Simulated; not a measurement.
# How long does HSE06 take for WCu31O16?

The system is a supercell of composition WCu31O16 with a charge of +2 per cell. A run at the HSE06 level (48 atoms, 1×1×1 shifted k mesh) finished in 31 s, on one NVIDIA GB200 GPU and 8 threads of an Arm Neoverse V2. Every run below took under a minute.

Cell: 48 atoms, edges of 8.445 Å, angles of 90°, 12.55 Å³ per atom. Single point with forces, populations and analysis of states, computed with an electronic-structure code. Settings: plane waves to 420 eV with PAW; a 1×1×1 shifted k mesh; spin-polarised; symmetry off. HSE06 took 31 s on one NVIDIA GB200 GPU and 8 threads of an Arm Neoverse V2. Result: gap 1.66 eV, largest force 0.891 eV/Å, net moment 3.00 μB.

At one k point in this cell, the results of HSE06 may be off. The forces show that the atoms are well away from equilibrium.

Starting cell: 48 atoms, edges of 8.445 Å, angles of 90°, 12.55 Å³ per atom. Its atoms' positions may differ from those above. Relaxation of the atoms, run with an electronic-structure code. Further output: populations. Settings: plane waves to 420 eV with PAW; a 1×1×1 shifted k mesh; spin-polarised; symmetry off. PBEsol took 8.3 s on one NVIDIA GB200 GPU and 8 threads of an Arm Neoverse V2. Result: gap 0.37 eV, net moment 3.00 μB.

The HSE06 run was launched with `dft run in.yaml --threads 8 --pin off --max-ram 118750MiB --runs-dir r --events-out ev --progress --plain --backend cuda --devices 0, --max-vram 170GiB`.

Each time is the wall time of a single run on a shared host, where other jobs can slow it. Other jobs may have used the GPU too. The times of the program are those of a development build of December 2026. With spin, its times can include a search for a lower state. Gaps lie between the cell's highest filled and lowest empty level on the k mesh. The 1×1×1 mesh is coarse, and a denser one would cost more. The results hold for the settings shown, and need not be converged.
